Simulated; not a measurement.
# Timings for C3H6BeLi: PBE0, CCSD(T) and more

C3H6BeLi has 11 atoms, and is taken here as neutral and with spin multiplicity 2. A run at the CCSD(T)/def2-SVP level (90 basis functions) needed 21 s, on 2 threads of an Arm Neoverse V1. Every run below took under a minute.

Neighbour distances include: C–C 1.40 to 1.41 Å, Be–C 1.78 Å, Li–C 2.18 to 2.32 Å, Li–Be 2.32 Å. Single points, computed with an electronic-structure code. Settings: unrestricted. Hardware for each run: 2 threads of an Arm Neoverse V1.

| Method | Basis | Energy (hartree) | Correlation energy (hartree) | Dipole (D) | Wall time | Notes |
| --- | --- | --- | --- | --- | --- | --- |
| PBE0 | def2-TZVPD (204 functions) | −139.98815 | – | 6.32 | 9.9 s | also forces |
| MP2 | def2-TZVPP (215 functions) | −139.78548 | −0.59385 | – | 6.0 s | 3 frozen orbitals |
| CCSD(T) | def2-SVP (90 functions) | −139.54367 | −0.50617 | – | 21 s | 3 frozen orbitals |

No ratio to PBE0/def2-TZVPD is drawn for MP2/def2-TZVPP or CCSD(T)/def2-SVP, since the runs differ in settings. ⟨S²⟩ of the unrestricted determinant reaches 0.93, against 0.75 for a pure spin state.

The CCSD(T)/def2-SVP run was launched with `dft run input.yaml --threads 2 --pin off --max-ram 4350MiB --events-out events.jsonl --progress --plain --runs-dir runs`.

Each time is the wall time of a single run on a host shared with other jobs, which makes it rough. The program was a development build of December 2026, and later builds may differ in speed. Unless noted, its times include a search for a lower state from other starts. The results hold for the settings shown, and need not be converged.
